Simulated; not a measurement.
# VNi2 at 2 levels of theory: results, times and hardware

The system is a crystal of composition VNi2. A relaxation of cell and atoms at the r²SCAN level (3 atoms, 22×22×22 k mesh) needed 3.4 min, on 4 threads of an Arm Neoverse V2. Every run below took under ten minutes.

Starting cell: 3 atoms, space group Immm, edges of 4.389 Å, angles of 146.5°, 132° and 59.8°, 11.45 Å³ per atom. Relaxations of cell and atoms, computed with an electronic-structure code. Settings: a 22×22×22 k mesh; no spin polarisation.

| Method | Basis | Relaxed volume (Å³/atom) | Gap (eV) | Wall time | Hardware |
| --- | --- | --- | --- | --- | --- |
| PBE | PAW, 420 eV | 11.46 | none | 5.8 min | 4 threads, Intel Xeon at 2.5 GHz (Skylake/Cascade Lake) |
| r²SCAN | PAW, 500 eV | 11.10 | none | 3.4 min | 4 threads, Arm Neoverse V2 |

No cost ratio is given, since the runs differ in hardware and settings.

The r²SCAN run was launched with `dft run input.yaml --threads 4 --pin off --max-ram 8192MiB --backend cpu --events-out ev --progress --plain --runs-dir out`.

Each time is the wall time of a single run on a shared host, where other jobs can slow it. The program was a development build of December 2026, and later builds may differ in speed. Results belong to these settings; their convergence is not shown here.
